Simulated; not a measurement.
C9H8 at 3 levels of theory: results, times and hardware

C9H8 (SMILES C#Cc1ccccc1C) has 17 atoms, and is taken here as neutral and with spin multiplicity 1. A geometry optimisation at the PBE0-D4/def2-TZVP level (327 basis functions) took 96 s, on 4 threads of an Arm Neoverse V1. Every run below took under five minutes.

Neighbour distances at the start: C–C 1.23 to 1.50 Å, C–H 1.08 to 1.11 Å. Geometry optimisations, run with an electronic-structure code. Each one ran with 4 threads of an Arm Neoverse V1.

Method   Basis                      Energy (hartree)  Dipole (D)  Wall time
PBE-D4   def2-SVP (166 functions)   −347.02349        0.50        16 s
HF       6-31G* (151 functions)     −345.41545        0.53        17 s
PBE0-D4  def2-TZVP (327 functions)  −347.42368        0.59        96 s

No ratio to PBE-D4/def2-SVP is drawn for PBE0-D4/def2-TZVP, since the runs differ in settings.

The PBE0-D4/def2-TZVP run was launched with:
    dft run input.yaml --threads 4 --pin off --max-ram 10240MiB --backend cpu --events-out ev --progress --plain --runs-dir out

Each time is the wall time of a single run on a host shared with other jobs, which makes it rough. The program was a development build of December 2026, and later builds may differ in speed. Unless noted, its times include a search for a lower state from other starts. The results hold for the settings shown, and need not be converged.
